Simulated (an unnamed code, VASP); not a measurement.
# What PBE and HSE06 cost for Al4AsN3

The system is a crystal of composition Al4AsN3. A run at the HSE06 level (8 atoms, 4×4×4 k mesh) needed 99 s in the unnamed code, on 4 threads of an Arm Neoverse V2.

Cell: 8 atoms, space group Pm, edges of 5.325, 3.315 and 5.825 Å, angles of 90°, 89.4° and 90°, 12.85 Å³ per atom. Single points with forces, stress and bands on a path, run with the unnamed code. Settings: no spin polarisation. Hardware for each run: 4 threads of an Arm Neoverse V2.
- PBE (plane waves to 420 eV with PAW; 6×8×4 mesh; also fields on a grid): 9.4 s; no gap, pressure 3.6 GPa, largest force 0.195 eV/Å
- r²SCAN (plane waves to 500 eV with PAW; 6×8×4 mesh; also fields on a grid): 15 s; gap 0.23 eV, pressure 0.0 GPa, largest force 0.003 eV/Å
- HSE06 (plane waves to 420 eV with PAW; 4×4×4 mesh): 99 s; gap 0.60 eV, pressure −0.2 GPa, largest force 0.067 eV/Å

No ratio to PBE is drawn for r²SCAN or HSE06, since the runs differ in settings.

Starting cell: 8 atoms, space group Pm, edges of 5.374, 3.335 and 5.870 Å, angles of 90°, 89.3° and 90°, 13.15 Å³ per atom. Relaxation of cell and atoms, run with VASP 6.6.1. Settings: plane waves to 660 eV with PAW (Al, As, N); a 4×8×4 k mesh; no spin polarisation; r²SCAN. Result: relaxed volume 12.84 Å³/atom, gap 0.22 eV.

The HSE06 run was launched with `dft run input.yaml --threads 4 --pin off --max-ram 6451MiB --backend cpu --events-out ev --progress --plain --runs-dir out`.

Each time is the wall time of a single run on a host shared with other jobs, which makes it rough. The unnamed code was a development build of December 2026, and later builds may differ in speed. Gaps are read on the k mesh, which can miss the band edges. Results belong to these settings; their convergence is not shown here.
